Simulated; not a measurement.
# Timings for Ba8Zr8O24F: PBEsol and HSE06

The system is a supercell of composition Ba8Zr8O24F with a charge of +1 per cell. A run at the HSE06 level (41 atoms, 1×1×1 shifted k mesh) needed 19 s, on one NVIDIA GB200 GPU and 8 threads of an Arm Neoverse V2. Every run below took under a minute.

Cell: 41 atoms, edges of 8.362 Å, angles of 90°, 14.26 Å³ per atom. Single point with forces, populations and analysis of states, run with an electronic-structure code. Settings: plane waves to 420 eV with PAW; a 1×1×1 shifted k mesh; spin-polarised; symmetry off. HSE06 took 19 s on one NVIDIA GB200 GPU and 8 threads of an Arm Neoverse V2. Result: gap 1.44 eV, largest force 0.977 eV/Å.

The forces show that the atoms are well away from equilibrium.

Starting cell: 41 atoms, edges of 8.362 Å, angles of 90°, 14.26 Å³ per atom. Its atoms' positions may differ from those above. Relaxation of the atoms, run with an electronic-structure code. Further output: populations. Settings: plane waves to 420 eV with PAW; a 1×1×1 shifted k mesh; no spin polarisation; symmetry off. PBEsol took 52 s on 7 threads of an Arm Neoverse V2. Result: gap 0.24 eV.

The HSE06 run was launched with `dft run in.yaml --threads 8 --pin off --max-ram 118750MiB --runs-dir r --events-out ev --progress --plain --backend cuda --devices 0, --max-vram 170GiB`.

Each time is the wall time of a single run on a host shared with other jobs, which makes it rough. Other jobs may have used the GPU too. The program was a development build of December 2026, and later builds may differ in speed. With spin, its times can include a search for a lower state. Gaps lie between the cell's highest filled and lowest empty level on the k mesh. The 1×1×1 mesh is coarse, and a denser one would cost more. Some runs may not have reached the lowest state. The results hold for the settings shown, and need not be converged.
